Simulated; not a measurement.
What PBE and CCSD(T) cost for C4H7FS

C4H7FS (SMILES CC(C)(F)C=S) has 13 atoms, and is taken here as neutral and with spin multiplicity 1. A run at the CCSD(T)/def2-TZVPP level (295 basis functions) needed 5.0 s, on one NVIDIA H100 GPU and 2 threads of an AMD EPYC 7R13 (Zen 3). Every run below took under ten seconds.

Neighbour distances: C–S 1.60 Å, C–F 1.38 Å, C–C 1.50 to 1.52 Å, C–H 1.09 Å. Single points, run with an electronic-structure code. Each run used one NVIDIA H100 GPU and 2 threads of an AMD EPYC 7R13 (Zen 3).

Method     Basis                       Energy (hartree)  Correlation energy (hartree)  HOMO–LUMO gap (eV)  Dipole (D)  Wall time  Notes
PBE-D4     def2-TZVPP (295 functions)  −654.29758        –                             2.12                3.20        2.6 s      also forces
r²SCAN-D4  def2-TZVPP (295 functions)  −654.60628        –                             2.45                3.38        2.7 s      also forces
PBE0-D4    def2-TZVPP (295 functions)  −654.34922        –                             4.30                –           2.5 s
ωB97M-V    def2-TZVPP (295 functions)  −654.64313        –                             8.70                3.24        2.9 s      also forces
ωB97X-V    def2-TZVPP (295 functions)  −654.63051        –                             8.91                –           2.3 s
B2PLYP     def2-TZVPP (295 functions)  −654.44198        –                             –                   –           2.3 s      10 frozen orbitals
MP2        def2-QZVPP (565 functions)  −653.80922        −1.17910                      –                   –           3.4 s      10 frozen orbitals
CCSD(T)    def2-TZVPP (295 functions)  −653.80222        −1.19461                      –                   –           5.0 s      10 frozen orbitals

No ratio to PBE-D4/def2-TZVPP is drawn for the higher levels, because of different settings or a GPU on a shared host.

The CCSD(T)/def2-TZVPP run was launched with:
    dft run in.yaml --threads 2 --pin off --events-out ev --progress --plain --max-ram 22528MiB --backend cuda --devices 0, --max-vram 18GiB

Each time is the wall time of a single run on a shared host, where other jobs can slow it. Other jobs may have used the GPU too. The program was a development build of December 2026, and later builds may differ in speed. Unless noted, its times include a search for a lower state from other starts. Results belong to these settings; their convergence is not shown here.
